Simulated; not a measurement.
The cost of calculations on C4H9NSeSi

C4H9NSeSi (SMILES N[SiH]1CCC=C[Se]1) has 16 atoms, and is taken here as neutral and with spin multiplicity 3, which need not be its ground state. A run at the PBE0/def2-SVPD level (237 basis functions) finished in 15 s, on 4 threads of an Arm Neoverse V1. Every run below took under a minute.

Neighbour distances include: Si–Se 2.32 Å, C–Se 1.92 Å, Si–N 1.73 Å, Si–C 1.89 Å. Single point, run with an electronic-structure code. Settings: def2-SVPD (237 functions); unrestricted. PBE0 took 15 s on 4 threads of an Arm Neoverse V1. Result: energy −2902.37226 hartree.

Another geometry was used too. Neighbour distances include: Si–Se 2.32 Å, C–Se 1.91 Å, Si–N 1.72 Å, Si–C 1.90 Å. Single point, computed with an electronic-structure code. Settings: def2-SVP (165 functions); unrestricted; no search from other starts. r²SCAN-D4 took 6.0 s on 4 threads of an Arm Neoverse V1. Result: energy −2902.85094 hartree.

The PBE0/def2-SVPD run was launched with:
    dft run input.yaml --threads 4 --pin off --max-ram 7830MiB --events-out events.jsonl --progress --plain --runs-dir runs

Each time is the wall time of a single run on a shared host, where other jobs can slow it. The times of the program are those of a development build of December 2026. Unless noted, its times include a search for a lower state from other starts. Results belong to these settings; their convergence is not shown here.
